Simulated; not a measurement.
# How long does PBE0 take for C33H23F3O?

C33H23F3O has 60 atoms, and is taken here with a charge of −1 and with spin multiplicity 2. A run at the PBE0-D4/def2-SVP level (633 basis functions) needed 20 s, on one NVIDIA H100 GPU and 2 threads of an AMD EPYC 7R13 (Zen 3). Every run below took under a minute.

Neighbour distances: C–F 1.31 to 1.35 Å, C–O 1.35 to 1.41 Å, C–C 1.35 to 1.48 Å, C–H 1.09 to 1.10 Å. Single points, run with an electronic-structure code. Settings: def2-SVP (633 functions); unrestricted; no search from other starts; density fitting. Each one ran with one NVIDIA H100 GPU and 2 threads of an AMD EPYC 7R13 (Zen 3).
- PBE-D4 (started from an earlier run): 16 s; energy −1643.07063 hartree
- PBE0-D4: 20 s; energy −1643.16608 hartree

No ratio is drawn from the two times, since the runs differ in settings. The highest filled level lies above zero in at least one run, where the extra charge is then held only by the finite basis.

The PBE0-D4 run was launched with `dft run in.yaml --threads 2 --pin off --events-out ev --progress --plain --max-ram 32768MiB --backend cuda --devices 0, --max-vram 18GiB`.

Each time is the wall time of a single run on a shared host, where other jobs can slow it. Other jobs may have used the GPU too. The times of the program are those of a development build of December 2026. Results belong to these settings; their convergence is not shown here.
